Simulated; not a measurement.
# What PBE and r²SCAN cost for Ta2Si

The system is a crystal of composition Ta2Si. A run at the r²SCAN level (9 atoms, 6×6×10 k mesh) finished in 81 s, on 1 thread of an Intel Xeon at 2.5 GHz (Skylake/Cascade Lake). Every run below took under ten minutes.

Cell: 9 atoms, space group P-62m, edges of 7.080, 7.080 and 3.404 Å, angles of 90°, 90° and 120°, 16.42 Å³ per atom. Single points with forces and stress, run with an electronic-structure code. Settings: a 6×6×10 k mesh; no spin polarisation. Each run used 1 thread of an Intel Xeon at 2.5 GHz (Skylake/Cascade Lake).
- PBE (plane waves to 420 eV with PAW; also bands on a path, DOS, Bader charges, populations and fields on a grid): 8.4 min; no gap, pressure 0.0 GPa, largest force 0.002 eV/Å
- r²SCAN (plane waves to 500 eV with PAW): 81 s; no gap, pressure −3.2 GPa, largest force 0.044 eV/Å

No cost ratio is given, since the runs differ in settings.

The r²SCAN run was launched with `dft run input.yaml --threads 1 --pin off --max-ram 2560MiB --backend cpu --events-out ev --progress --plain --runs-dir out`.

Times are wall-clock times, each measured once on a shared host, where other jobs can slow it. The program was a development build of December 2026, and later builds may differ in speed. The results hold for the settings shown, and need not be converged.
